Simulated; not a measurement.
# Timings for Ca2GaSi: PBE and r²SCAN

The system is a crystal of composition Ca2GaSi. A relaxation of cell and atoms at the r²SCAN level (4 atoms, 10×10×10 k mesh) took 6.3 min, on 1 thread of an Arm Neoverse V2.

Starting cell: 4 atoms, space group Amm2, edges of 4.087, 5.944 and 5.944 Å, angles of 44°, 90° and 90°, 25.07 Å³ per atom. Relaxations of cell and atoms, run with an electronic-structure code. Settings: no spin polarisation. Each run used 1 thread of an Arm Neoverse V2.

| Method | Basis | k mesh | Relaxed volume (Å³/atom) | Gap (eV) | Wall time | Notes |
| --- | --- | --- | --- | --- | --- | --- |
| PBE | PAW, 420 eV | 12×12×12 | 25.23 | none | 4.9 min |  |
| r²SCAN | PAW, 500 eV | 10×10×10 | 24.98 | none | 6.3 min | also fields on a grid |

No cost ratio is given, since the runs differ in settings.

The r²SCAN run was launched with `dft run input.yaml --threads 1 --pin off --max-ram 2560MiB --backend cpu --events-out ev --progress --plain --runs-dir out`.

Each time is the wall time of a single run on a shared host, where other jobs can slow it. The program was a development build of December 2026, and later builds may differ in speed. Results belong to these settings; their convergence is not shown here.
